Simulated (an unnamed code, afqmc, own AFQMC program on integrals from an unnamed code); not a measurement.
# CH5O2Sn: results and run times by method

CH5O2Sn has 9 atoms, and is taken here as neutral and with spin multiplicity 2. A run at the CCSD(T)/def2-QZVPP level (403 basis functions) finished in 2.8 min in the unnamed code, on one NVIDIA H100 GPU and 1 thread of an AMD EPYC 7R13 (Zen 3).

Neighbour distances include: Sn–O 2.00 to 2.01 Å, C–O 1.39 Å, Sn–H 1.74 Å, O–H 0.96 Å. Single points, computed with the unnamed code. Settings: unrestricted; core potential. Each run used one NVIDIA H100 GPU and 1 thread of an AMD EPYC 7R13 (Zen 3).

| Method | Basis | Energy (hartree) | Correlation energy (hartree) | Wall time | Notes |
| --- | --- | --- | --- | --- | --- |
| PBE | def2-TZVP (173 functions) | −405.71504 | – | 8.5 s |  |
| r²SCAN | def2-TZVP (173 functions) | −405.91418 | – | 9.0 s |  |
| B3LYP | def2-TZVP (173 functions) | −406.00920 | – | 9.5 s |  |
| PBE0 | def2-TZVP (173 functions) | −405.72148 | – | 10 s |  |
| ωB97M-V | def2-TZVP (173 functions) | −405.80573 | – | 12 s |  |
| B2PLYP | def2-TZVP (173 functions) | −405.51229 | – | 8.0 s | 12 frozen orbitals |
| CCSD(T) | def2-TZVPP (213 functions) | −404.73319 | −0.80817 | 12 s | 12 frozen orbitals |
| CCSD(T) | def2-QZVPP (403 functions) | −404.79956 | −0.86223 | 2.8 min | 12 frozen orbitals |

No ratio to PBE/def2-TZVP is drawn for the higher levels, because of different settings or searches for a lower state.

The geometry is the same as above. Single point, computed with afqmc (an in-house AFQMC program). Settings: def2-SVP (93 functions); unrestricted; 25 correlated electrons; integrals made beforehand. AFQMC/CISD (phaseless, with the CISD trial state; statistical error 0.35 millihartree) result: energy −404.31889 hartree.

Another geometry was used too. Neighbour distances include: Sn–O 1.97 to 1.98 Å, C–O 1.40 Å, Sn–H 1.75 Å, O–H 0.96 Å. Single points, computed with the unnamed code. Settings: unrestricted; core potential.

| Method | Basis | Energy (hartree) | Correlation energy (hartree) | Dipole (D) | Wall time | Hardware | Notes |
| --- | --- | --- | --- | --- | --- | --- | --- |
| PBE-D4 | def2-TZVPP (213 functions) | −405.72225 | – | 1.85 | 4.3 s | 2 threads, AMD EPYC 7R13 (Zen 3) | also forces |
| MP2 | def2-QZVPP (403 functions) | −405.17031 | −1.22968 | – | 3.9 s | 1 × NVIDIA H100 + 2 threads, AMD EPYC 7R13 (Zen 3) | 7 frozen orbitals |

No ratio is drawn from the two times, since the runs differ in hardware and settings.

The CCSD(T)/def2-QZVPP run was launched with `dft run in.yaml --threads 1 --pin off --events-out ev --progress --plain --max-ram 16896MiB --backend cuda --devices 0, --max-vram 18GiB`.

Times are wall-clock times, each measured once on a shared host, where other jobs can slow it. Other jobs may have used the GPU too. The times of the unnamed code are those of a development build of December 2026. Unless noted, its times include a search for a lower state from other starts. Results belong to these settings; their convergence is not shown here.
